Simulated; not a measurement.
# Timings for C2H8N2O: BLYP, CCSD(T) and more

C2H8N2O (SMILES CC(N)(N)O) has 13 atoms, and is taken here as neutral and with spin multiplicity 1. A run at the CCSD(T)/def2-TZVPP level (267 basis functions) took 2.6 min, on 4 threads of an AMD EPYC 7B13 (Zen 3).

Neighbour distances include: C–O 1.41 Å, C–N 1.44 to 1.46 Å, C–C 1.52 Å, O–H 0.96 Å. Single points, computed with an electronic-structure code. Each one ran with 4 threads of an AMD EPYC 7B13 (Zen 3).

| Method | Basis | Energy (hartree) | Correlation energy (hartree) | HOMO–LUMO gap (eV) | Dipole (D) | Wall time | Notes |
| --- | --- | --- | --- | --- | --- | --- | --- |
| BLYP-D4 | def2-TZVPP (267 functions) | −265.79310 | – | 5.39 | – | 1.9 s |  |
| revPBE-D4 | def2-TZVPP (267 functions) | −265.81686 | – | 5.53 | – | 1.8 s |  |
| B97M-V | def2-TZVPP (267 functions) | −265.83183 | – | 6.13 | – | 6.0 s |  |
| r²SCAN-D4 | def2-TZVPP (267 functions) | −265.72806 | – | 6.55 | 2.18 | 3.4 s | also forces |
| HSE06-D4 | def2-TZVPP (267 functions) | −265.56340 | – | 7.03 | – | 2.6 s |  |
| LC-ωPBE | def2-TZVPP (267 functions) | −265.72205 | – | 12.72 | – | 2.2 s |  |
| PBE0-D4 | def2-TZVPP (267 functions) | −265.57798 | – | 7.81 | – | 2.3 s |  |
| B2PLYP | def2-TZVPP (267 functions) | −265.66178 | – | – | – | 4.4 s | 5 frozen orbitals |
| MP2 | def2-QZVPP (525 functions) | −265.37481 | −1.09426 | – | – | 23 s | 5 frozen orbitals |
| RPA@PBE | def2-TZVPP (267 functions) | −265.84019 | −1.62348 | – | – | 4.5 s | 5 frozen orbitals |
| CCSD(T) | def2-TZVPP (267 functions) | −265.36340 | −1.09563 | – | – | 2.6 min | 5 frozen orbitals |

With matching settings and hardware, B2PLYP/def2-TZVPP took about 2.4 times as long as BLYP-D4/def2-TZVPP, RPA@PBE/def2-TZVPP about 2.4 times and CCSD(T)/def2-TZVPP about 83 times. No ratio to BLYP-D4/def2-TZVPP is drawn for r²SCAN-D4/def2-TZVPP or MP2/def2-QZVPP, since the runs differ in settings.

The CCSD(T)/def2-TZVPP run was launched with `dft run in.yaml --threads 4 --pin off --events-out ev --progress --plain --max-ram 10444MiB`.

Each time is the wall time of a single run on a host shared with other jobs, which makes it rough. The times of the program are those of a development build of December 2026. Unless noted, its times include a search for a lower state from other starts. Results belong to these settings; their convergence is not shown here.
